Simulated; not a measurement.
Timings for C7H3NS: r²SCAN and PBE0

C7H3NS (SMILES N#CC#Cc1cccs1) has 12 atoms, and is taken here as neutral and with spin multiplicity 3, which need not be its ground state. A run at the PBE0/def2-SVPD level (211 basis functions) finished in 13 s, on 4 threads of an Arm Neoverse V1.

Neighbour distances: C–S 1.72 to 1.76 Å, C–N 1.18 Å, C–C 1.24 to 1.42 Å, C–H 1.10 Å. Single point, computed with an electronic-structure code. Settings: def2-SVPD (211 functions); unrestricted. PBE0 took 13 s on 4 threads of an Arm Neoverse V1. Result: energy −720.43617 hartree.

Another geometry was used too. Neighbour distances: C–S 1.71 to 1.75 Å, C–N 1.15 Å, C–C 1.22 to 1.40 Å, C–H 1.07 to 1.08 Å. Single point, run with an electronic-structure code. Settings: def2-SVP (145 functions); unrestricted; no search from other starts. r²SCAN-D4 took 4.5 s on 4 threads of an Arm Neoverse V1. Result: energy −720.72864 hartree.

The PBE0/def2-SVPD run was launched with:
    dft run input.yaml --threads 4 --pin off --max-ram 7830MiB --events-out events.jsonl --progress --plain --runs-dir runs

Times are wall-clock times, each measured once on a host shared with other jobs, which makes it rough. The times of the program are those of a development build of December 2026. Unless noted, its times include a search for a lower state from other starts. The results hold for the settings shown, and need not be converged.
